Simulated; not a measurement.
# The cost of calculations on BeGeN2

The system is a crystal of composition BeGeN2. A run at the G₀W₀@PBE level (4 atoms, 6×6×6 k mesh) finished in 19 min, on 2 threads of an Arm Neoverse V2.

Cell: 4 atoms, space group R3m, edges of 5.129 Å, angles of 33.9°, 9.34 Å³ per atom. Single points, computed with an electronic-structure code. Settings: no spin polarisation.

| Method | Basis | k mesh | Gap (eV) | Pressure (GPa) | Largest force (eV/Å) | Wall time | Hardware | Notes |
| --- | --- | --- | --- | --- | --- | --- | --- | --- |
| PBE | PAW, 420 eV | 10×10×10 | 1.93 | 5.6 | 0.414 | 8.4 s | 2 threads, Arm Neoverse N1 | also forces, stress and bands on a path |
| r²SCAN | PAW, 500 eV | 10×10×10 | 2.38 | 0.0 | 0.002 | 18 s | 2 threads, Arm Neoverse N1 | also forces, stress and bands on a path |
| HSE06 | PAW, 420 eV | 8×8×8 | 3.28 | −1.5 | 0.148 | 7.1 min | 2 threads, Arm Neoverse N1 | also forces, stress and bands on a path |
| G₀W₀@HSE06 | PAW, 420 eV | 6×6×6 | 3.84 | – | – | 6.6 min | 2 threads, Arm Neoverse V2 | 140 empty bands; screening to 140 eV; contour deformation |
| G₀W₀@LDA | PAW, 420 eV | 6×6×6 | 3.39 | – | – | 5.1 min | 2 threads, Arm Neoverse V2 | 140 empty bands; screening to 140 eV; contour deformation |
| G₀W₀@PBE | PAW, 420 eV | 6×6×6 | 3.42 | – | – | 19 min | 2 threads, Arm Neoverse V2 | 258 empty bands; screening to 210 eV; contour deformation |

No ratio to PBE is drawn for the higher levels, since the runs differ in hardware or settings. The 3.84 eV of G₀W₀@HSE06 is a quasiparticle gap; its starting point has 3.29 eV.

The G₀W₀@PBE run was launched with `dft run input.yaml --threads 2 --pin off --max-ram 3686MiB --backend cpu --events-out ev --progress --plain --runs-dir out`.

Each time is the wall time of a single run on a shared host, where other jobs can slow it. The program was a development build of December 2026, and later builds may differ in speed. Gaps are read on the k mesh, which can miss the band edges. Results belong to these settings; their convergence is not shown here.
